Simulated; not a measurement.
# What PBE and r²SCAN cost for La2Al3Ge

The system is a crystal of composition La2Al3Ge. A relaxation of cell and atoms at the r²SCAN level (6 atoms, 9×9×4 k mesh) needed 30 s, on 8 threads of an Arm Neoverse V1. Every run below took under a minute.

Starting cell: 6 atoms, space group P-6m2, edges of 4.412, 4.412 and 8.906 Å, angles of 90°, 90° and 120°, 25.02 Å³ per atom. Relaxations of cell and atoms, computed with an electronic-structure code. Settings: a 9×9×4 k mesh; no spin polarisation. Each one ran with 8 threads of an Arm Neoverse V1.

| Method | Basis | Relaxed volume (Å³/atom) | Gap (eV) | Wall time | Notes |
| --- | --- | --- | --- | --- | --- |
| PBE | PAW, 420 eV | 24.65 | none | 13 s |  |
| PBEsol | PAW, 420 eV | 23.78 | none | 17 s |  |
| r²SCAN | PAW, 500 eV | 24.67 | none | 30 s | also fields on a grid |

No ratio to PBE is drawn for r²SCAN, since the runs differ in settings.

The r²SCAN run was launched with `dft run input.yaml --threads 8 --pin off --max-ram 14336MiB --backend cpu --events-out ev --progress --plain --runs-dir out`.

Each time is the wall time of a single run on a shared host, where other jobs can slow it. The program was a development build of December 2026, and later builds may differ in speed. Results belong to these settings; their convergence is not shown here.
